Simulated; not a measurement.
# The cost of calculations on C2H6KSn

C2H6KSn (SMILES C[CH2][SnH][K]) has 10 atoms, and is taken here as neutral and with spin multiplicity 2. A run at the r²SCAN-D4/def2-SVP level (108 basis functions) needed 3.9 s, on 2 threads of an Intel Xeon at 2.7 GHz. Every run below took under ten seconds.

Neighbour distances include: K–Sn 3.34 Å, Sn–C 2.27 Å, C–C 1.52 Å, Sn–H 1.82 Å. Single points, computed with an electronic-structure code. Settings: unrestricted. Each run used 2 threads of an Intel Xeon at 2.7 GHz.

| Method | Basis | Energy (hartree) | Wall time | Notes |
| --- | --- | --- | --- | --- |
| r²SCAN-D4 | def2-SVP (108 functions) | −893.87813 | 3.9 s | no search from other starts; core potential |
| HF | STO-3G (56 functions) | −6634.65669 | 2.0 s |  |

No cost ratio is given, since the runs differ in settings.

The r²SCAN-D4/def2-SVP run was launched with `dft run input.yaml --threads 2 --pin off --max-ram 4350MiB --events-out events.jsonl --progress --plain --runs-dir runs`.

Each time is the wall time of a single run on a host shared with other jobs, which makes it rough. The program was a development build of December 2026, and later builds may differ in speed. Unless noted, its times include a search for a lower state from other starts. Results belong to these settings; their convergence is not shown here.
